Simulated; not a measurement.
# Timings for CH4FNSSi: PBE, CCSD(T) and more

CH4FNSSi (SMILES N[SiH]1SC1F) has 9 atoms, and is taken here as neutral and with spin multiplicity 1. A run at the CCSD(T)/def2-TZVPP level (233 basis functions) took 54 s, on 4 threads of an Intel Xeon Platinum 8488C (Sapphire Rapids).

Neighbour distances include: Si–S 2.10 Å, C–S 1.85 Å, Si–N 1.69 Å, Si–C 1.84 Å. Single points, computed with an electronic-structure code. Each one ran with 4 threads of an Intel Xeon Platinum 8488C (Sapphire Rapids).

| Method | Basis | Energy (hartree) | Correlation energy (hartree) | HOMO–LUMO gap (eV) | Dipole (D) | Wall time | Notes |
| --- | --- | --- | --- | --- | --- | --- | --- |
| PBE-D4 | def2-TZVPP (233 functions) | −882.40574 | – | 5.04 | 2.58 | 1.5 s | also forces |
| r²SCAN-D4 | def2-TZVPP (233 functions) | −882.78273 | – | 5.66 | 2.69 | 2.5 s | also forces |
| B3LYP-D4 | def2-TZVPP (233 functions) | −882.97531 | – | 6.67 | 2.73 | 2.7 s | also forces |
| PBE0-D4 | def2-TZVPP (233 functions) | −882.46827 | – | 7.15 | – | 1.8 s |  |
| ωB97X-V | def2-TZVPP (233 functions) | −882.75612 | – | 11.44 | – | 4.1 s |  |
| B2PLYP | def2-TZVPP (233 functions) | −882.54668 | – | – | – | 3.1 s | 13 frozen orbitals |
| MP2 | def2-QZVPP (431 functions) | −881.69322 | −0.99012 | – | – | 12 s | 13 frozen orbitals |
| CCSD(T) | def2-TZVPP (233 functions) | −881.66272 | −0.98880 | – | – | 54 s | 13 frozen orbitals |

With matching settings and hardware, r²SCAN-D4/def2-TZVPP took about 1.7 times as long as PBE-D4/def2-TZVPP, and B3LYP-D4/def2-TZVPP about 1.8 times. No ratio to PBE-D4/def2-TZVPP is drawn for the other higher levels, since the runs differ in settings.

The CCSD(T)/def2-TZVPP run was launched with `dft run in.yaml --threads 4 --pin off --events-out ev --progress --plain --max-ram 10444MiB`.

Each time is the wall time of a single run on a shared host, where other jobs can slow it. The program was a development build of December 2026, and later builds may differ in speed. Unless noted, its times include a search for a lower state from other starts. The results hold for the settings shown, and need not be converged.
